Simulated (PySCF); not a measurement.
# Timings for C4H9P: PBE0 and B3LYP

C4H9P has 14 atoms, and is taken here as neutral and with spin multiplicity 1. A TDDFT calculation at the B3LYP/def2-SVPD level (176 basis functions) needed 16 s in PySCF, on 1 thread of an Intel Xeon Platinum 8488C (Sapphire Rapids). Every run below took under a minute.

Neighbour distances: C–P 1.89 to 1.94 Å, C–C 1.38 Å, C–H 1.08 to 1.16 Å. No bond of normal length joins C4H6P, H, H and H, which come within 1.53 Å. TDDFT calculation with polarisability, run with PySCF 2.14.0 (with in-house routines). Settings: def2-SVPD (176 functions); density fitting. B3LYP (5 singlets and 2 triplets) took 16 s on 1 thread of an Intel Xeon Platinum 8488C (Sapphire Rapids). Result: lowest singlet excitation 4.06 eV, HOMO–LUMO gap 4.85 eV.

The geometry is the same as above. NMR calculation with field gradients, run with PySCF 2.14.0 (with in-house routines). Settings: pcSseg-1 (137 functions); density fitting. PBE0 took 13 s on 1 thread of an Intel Xeon Platinum 8488C (Sapphire Rapids). Result: mean C shielding 42.7 ppm, mean H shielding 24.68 ppm, HOMO–LUMO gap 5.28 eV.

Each time is the wall time of a single run on a shared host, where other jobs can slow it. Results belong to these settings; their convergence is not shown here.
